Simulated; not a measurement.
Timings for BSiH5TeO2: PBEsol, B2PLYP and more

BSiH5TeO2 (SMILES OB(O)[Te][SiH3]) has 10 atoms, and is taken here as neutral and with spin multiplicity 3, which need not be its ground state. A run at the B2PLYP/def2-TZVPP level (255 basis functions) finished in 37 s, on 4 threads of an AMD EPYC 7B13 (Zen 3). Every run below took under a minute.

Neighbour distances include: Si–Te 2.49 Å, B–Te 2.20 Å, B–O 1.35 to 1.36 Å, Si–H 1.48 to 1.49 Å. Single points, computed with an electronic-structure code. Settings: unrestricted; core potential. Hardware for each run: 4 threads of an AMD EPYC 7B13 (Zen 3).

Method  Basis                       Energy (hartree)  Dipole (D)  Wall time  Notes
PBEsol  def2-mTZVP (140 functions)  −734.06758        1.69        4.9 s      also forces
SVWN5   def2-SVP (111 functions)    −732.65358        –           2.7 s
B2PLYP  def2-TZVPP (255 functions)  −735.46559        –           37 s       12 frozen orbitals; also forces

No ratio to PBEsol/def2-mTZVP is drawn for B2PLYP/def2-TZVPP, since the runs differ in settings.

The B2PLYP/def2-TZVPP run was launched with:
    dft run in.yaml --threads 4 --pin off --events-out ev --progress --plain --max-ram 10444MiB

Each time is the wall time of a single run on a shared host, where other jobs can slow it. The program was a development build of December 2026, and later builds may differ in speed. Unless noted, its times include a search for a lower state from other starts. Results belong to these settings; their convergence is not shown here.
